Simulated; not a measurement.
# B10: results and run times by method

B10 has 10 atoms, and is taken here as neutral and with spin multiplicity 1. A run at the PBE0-D4/def2-TZVP level (310 basis functions) took 7.5 s, on 4 threads of an Arm Neoverse V1.

Neighbour distances: B–B 1.55 to 1.88 Å. Single points, computed with an electronic-structure code. Settings: def2-TZVP (310 functions); no search from other starts. Each run used 4 threads of an Arm Neoverse V1.
- PBE-D4 (started from an earlier run): 4.7 s; energy −247.88776 hartree, HOMO–LUMO gap 0.90 eV
- r²SCAN-D4 (started from an earlier run): 10 s; energy −248.09785 hartree, HOMO–LUMO gap 1.07 eV
- PBE0-D4: 7.5 s; energy −247.91382 hartree, HOMO–LUMO gap 2.37 eV

No ratio to PBE-D4 is drawn for r²SCAN-D4 or PBE0-D4, because of different settings or a start from an earlier run.

The PBE0-D4 run was launched with `dft run in.yaml --threads 4 --pin off --events-out ev --progress --plain --max-ram 6963MiB`.

Times are wall-clock times, each measured once on a shared host, where other jobs can slow it. The program was a development build of December 2026, and later builds may differ in speed. Results belong to these settings; their convergence is not shown here.
